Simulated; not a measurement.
# CH8AlFN2Si: results and run times by method

CH8AlFN2Si (SMILES N[C](F)([AlH2])N[SiH3]) has 14 atoms, and is taken here as neutral and with spin multiplicity 1. A geometry optimisation at the PBE0-D4/def2-SVP level (132 basis functions) took 2.4 min, on 2 threads of an Intel Xeon Platinum 8259CL (Cascade Lake). Every run below took under five minutes.

Neighbour distances at the start include: Si–N 1.83 Å, Al–C 1.99 Å, C–F 1.36 Å, C–N 1.48 to 1.49 Å. Geometry optimisations, run with an electronic-structure code.
- HF (STO-3G, 46 functions): 47 s on 1 thread of an Intel Xeon 6975P-C (Granite Rapids); energy −772.24113 hartree, dipole 1.54 D
- PBE0-D4 (def2-SVP, 132 functions): 2.4 min on 2 threads of an Intel Xeon Platinum 8259CL (Cascade Lake); energy −783.33470 hartree, dipole 2.68 D

No cost ratio is given, since the runs differ in hardware and settings.

The PBE0-D4/def2-SVP run was launched with `dft run input.yaml --threads 2 --pin off --max-ram 3072MiB --backend cpu --events-out ev --progress --plain --runs-dir out`.

Each time is the wall time of a single run on a host shared with other jobs, which makes it rough. The times of the program are those of a development build of December 2026. Unless noted, its times include a search for a lower state from other starts. The results hold for the settings shown, and need not be converged.
